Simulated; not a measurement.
# What PBE0 and CCSD(T) cost for CH5NaOSi2

CH5NaOSi2 has 10 atoms, and is taken here as neutral and with spin multiplicity 1. A run at the CCSD(T)/def2-SVP level (104 basis functions) needed 9.0 s, on 2 threads of an Arm Neoverse V2. Every run below took under a minute.

Neighbour distances include: Si–Si 2.34 Å, Na–Si 2.90 to 3.29 Å, Si–O 1.58 Å, Si–C 1.89 Å. Single points, computed with an electronic-structure code. Each run used 2 threads of an Arm Neoverse V2.

| Method | Basis | Energy (hartree) | Correlation energy (hartree) | HOMO–LUMO gap (eV) | Dipole (D) | Wall time | Notes |
| --- | --- | --- | --- | --- | --- | --- | --- |
| PBE0 | def2-TZVPD (243 functions) | −857.25924 | – | 3.97 | 5.27 | 11 s | also forces |
| MP2 | def2-TZVPP (248 functions) | −856.29737 | −0.83263 | – | – | 7.8 s | 13 frozen orbitals |
| CCSD(T) | def2-SVP (104 functions) | −855.65395 | −0.59767 | – | – | 9.0 s | 13 frozen orbitals |

No ratio to PBE0/def2-TZVPD is drawn for MP2/def2-TZVPP or CCSD(T)/def2-SVP, since the runs differ in settings.

The CCSD(T)/def2-SVP run was launched with `dft run input.yaml --threads 2 --pin off --max-ram 4350MiB --events-out events.jsonl --progress --plain --runs-dir runs`.

Times are wall-clock times, each measured once on a shared host, where other jobs can slow it. The times of the program are those of a development build of December 2026. Unless noted, its times include a search for a lower state from other starts. The results hold for the settings shown, and need not be converged.
